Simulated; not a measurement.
# How long does CCSD(T) take for C2H9OPSi?

C2H9OPSi (SMILES CCO[SiH2]P) has 14 atoms, and is taken here as neutral and with spin multiplicity 1. A run at the CCSD(T)/def2-TZVPP level (303 basis functions) finished in 6.5 min, on 4 threads of an Intel Xeon Platinum 8488C (Sapphire Rapids). Every run below took under ten minutes.

Neighbour distances include: Si–P 2.24 Å, Si–O 1.64 Å, C–O 1.42 Å, C–C 1.51 Å. Single points, run with an electronic-structure code. Each run used 4 threads of an Intel Xeon Platinum 8488C (Sapphire Rapids).

| Method | Basis | Energy (hartree) | Correlation energy (hartree) | HOMO–LUMO gap (eV) | Dipole (D) | Wall time | Notes |
| --- | --- | --- | --- | --- | --- | --- | --- |
| PBE-D4 | def2-TZVPP (303 functions) | −787.31486 | – | 6.02 | 1.51 | 2.3 s | also forces |
| r²SCAN-D4 | def2-TZVPP (303 functions) | −787.67692 | – | 6.61 | 1.61 | 3.6 s | also forces |
| PBE0-D4 | def2-TZVPP (303 functions) | −787.39104 | – | 8.02 | – | 2.9 s |  |
| ωB97M-V | def2-TZVPP (303 functions) | −787.69244 | – | 11.85 | 1.54 | 9.5 s | also forces |
| ωB97X-V | def2-TZVPP (303 functions) | −787.67054 | – | 12.33 | – | 6.5 s |  |
| B2PLYP | def2-TZVPP (303 functions) | −787.44165 | – | – | – | 6.0 s | 13 frozen orbitals |
| MP2 | def2-QZVPP (581 functions) | −786.59479 | −0.93136 | – | – | 25 s | 13 frozen orbitals |
| CCSD(T) | def2-TZVPP (303 functions) | −786.60459 | −0.96783 | – | – | 6.5 min | 13 frozen orbitals |

With matching settings and hardware, r²SCAN-D4/def2-TZVPP took about 1.6 times as long as PBE-D4/def2-TZVPP, and ωB97M-V/def2-TZVPP about 4.1 times. No ratio to PBE-D4/def2-TZVPP is drawn for the other higher levels, since the runs differ in settings.

The CCSD(T)/def2-TZVPP run was launched with `dft run in.yaml --threads 4 --pin off --events-out ev --progress --plain --max-ram 10444MiB`.

Each time is the wall time of a single run on a host shared with other jobs, which makes it rough. The program was a development build of December 2026, and later builds may differ in speed. Unless noted, its times include a search for a lower state from other starts. The results hold for the settings shown, and need not be converged.
